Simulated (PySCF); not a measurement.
# What KT3 and PBE0 cost for C6H8NO2P

C6H8NO2P (SMILES CP(=O)(O)c1ccccn1) has 18 atoms, and is taken here as neutral and with spin multiplicity 1. An NMR calculation at the PBE0/pcSseg-1 level (217 basis functions) took 19 s in PySCF, on 1 thread of an AMD EPYC 9R45 (Zen 5).

Neighbour distances include: P–O 1.48 to 1.62 Å, C–P 1.81 to 1.84 Å, C–N 1.33 to 1.34 Å, C–C 1.39 Å. NMR calculations, run with PySCF 2.14.0 (with in-house routines). Settings: pcSseg-1 (217 functions); density fitting. Hardware for each run: 1 thread of an AMD EPYC 9R45 (Zen 5).

| Method | Mean C shielding (ppm) | Mean H shielding (ppm) | HOMO–LUMO gap (eV) | Wall time | Notes |
| --- | --- | --- | --- | --- | --- |
| KT3 | 69.1 | 26.12 | 3.76 | 33 s |  |
| PBE0 | 59.9 | 25.56 | 6.40 | 19 s | continuum solvent, dichloromethane |

No cost ratio is given, since the runs differ in settings.

Each time is the wall time of a single run on a shared host, where other jobs can slow it. Results belong to these settings; their convergence is not shown here.
